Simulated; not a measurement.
# CH5AlCl2Se: results and run times by method

CH5AlCl2Se (SMILES [CH3][Al-]([Cl])([Cl])[SeH2+]) has 10 atoms, and is taken here as neutral and with spin multiplicity 1. A run at the CCSD(T)/def2-TZVPP level (275 basis functions) needed 4.9 min, on 4 threads of an Intel Xeon Platinum 8488C (Sapphire Rapids). Every run below took under ten minutes.

Neighbour distances include: Al–Se 2.65 Å, Al–Cl 2.12 Å, Al–C 1.94 Å, Se–H 1.47 Å. Single points, computed with an electronic-structure code. Hardware for each run: 4 threads of an Intel Xeon Platinum 8488C (Sapphire Rapids).

| Method | Basis | Energy (hartree) | Correlation energy (hartree) | HOMO–LUMO gap (eV) | Dipole (D) | Wall time | Notes |
| --- | --- | --- | --- | --- | --- | --- | --- |
| LDA | def2-TZVPP (275 functions) | −3597.86790 | – | 4.80 | – | 3.8 s |  |
| BLYP-D4 | def2-TZVPP (275 functions) | −3605.73727 | – | 4.71 | – | 3.4 s |  |
| B97M-V | def2-TZVPP (275 functions) | −3604.98847 | – | 5.32 | – | 13 s |  |
| r²SCAN-D4 | def2-TZVPP (275 functions) | −3605.59998 | – | 5.29 | 4.91 | 6.0 s | also forces |
| HSE06-D4 | def2-TZVPP (275 functions) | −3604.95317 | – | 6.18 | – | 7.5 s |  |
| PBE0-D4 | def2-TZVPP (275 functions) | −3604.97488 | – | 6.96 | – | 6.5 s |  |
| r²SCANh-D4 | def2-TZVPP (275 functions) | −3605.59150 | – | 6.10 | – | 10 s |  |
| B2PLYP | def2-TZVPP (275 functions) | −3604.92182 | – | – | – | 10 s | 25 frozen orbitals |
| MP2 | def2-QZVPP (506 functions) | −3603.12990 | −1.28679 | – | – | 45 s | 25 frozen orbitals |
| RPA@PBE | def2-TZVPP (275 functions) | −3603.21382 | −1.51707 | – | – | 7.5 s | 25 frozen orbitals |
| CCSD(T) | def2-TZVPP (275 functions) | −3602.78448 | −1.02327 | – | – | 4.9 min | 25 frozen orbitals |

At the same numerical settings on the same kind of machine, B2PLYP/def2-TZVPP took about 2.6 times as long as LDA/def2-TZVPP, RPA@PBE/def2-TZVPP about 2.0 times and CCSD(T)/def2-TZVPP about 77 times. No ratio to LDA/def2-TZVPP is drawn for r²SCAN-D4/def2-TZVPP or MP2/def2-QZVPP, since the runs differ in settings.

The CCSD(T)/def2-TZVPP run was launched with `dft run in.yaml --threads 4 --pin off --events-out ev --progress --plain --max-ram 11315MiB`.

Each time is the wall time of a single run on a shared host, where other jobs can slow it. The times of the program are those of a development build of December 2026. Unless noted, its times include a search for a lower state from other starts. Results belong to these settings; their convergence is not shown here.
